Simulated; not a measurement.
# C3H3F3OS2: results and run times by method

C3H3F3OS2 (SMILES CS(=O)C(=S)C(F)(F)F) has 12 atoms, and is taken here as neutral and with spin multiplicity 1. A run at the CCSD(T)/def2-SVP level (149 basis functions) took 29 s, on 2 threads of an Intel Xeon 6975P-C (Granite Rapids). Every run below took under a minute.

Neighbour distances include: S–O 1.49 Å, C–S 1.60 to 1.84 Å, C–F 1.32 to 1.34 Å, C–C 1.52 Å. Single points, computed with an electronic-structure code. Each run used 2 threads of an Intel Xeon 6975P-C (Granite Rapids).
- MP2 (def2-TZVPP, 343 functions; 17 frozen orbitals): 16 s; energy −1285.56597 hartree, correlation energy −1.82208 hartree
- CCSD(T) (def2-SVP, 149 functions; 17 frozen orbitals): 29 s; energy −1284.33251 hartree, correlation energy −1.49453 hartree

No cost ratio is given, since the runs differ in settings.

Another geometry was used too. Neighbour distances include: S–O 1.45 Å, C–S 1.60 to 1.86 Å, C–F 1.33 to 1.35 Å, C–C 1.50 Å. Single point, run with an electronic-structure code. Settings: def2-SVP (149 functions); no search from other starts. r²SCAN-D4 took 2.0 s on 2 threads of an Intel Xeon 6975P-C (Granite Rapids). Result: energy −1286.28488 hartree.

The CCSD(T)/def2-SVP run was launched with `dft run input.yaml --threads 2 --pin off --max-ram 5220MiB --events-out events.jsonl --progress --plain --runs-dir runs`.

Each time is the wall time of a single run on a shared host, where other jobs can slow it. The times of the program are those of a development build of December 2026. Unless noted, its times include a search for a lower state from other starts. Results belong to these settings; their convergence is not shown here.
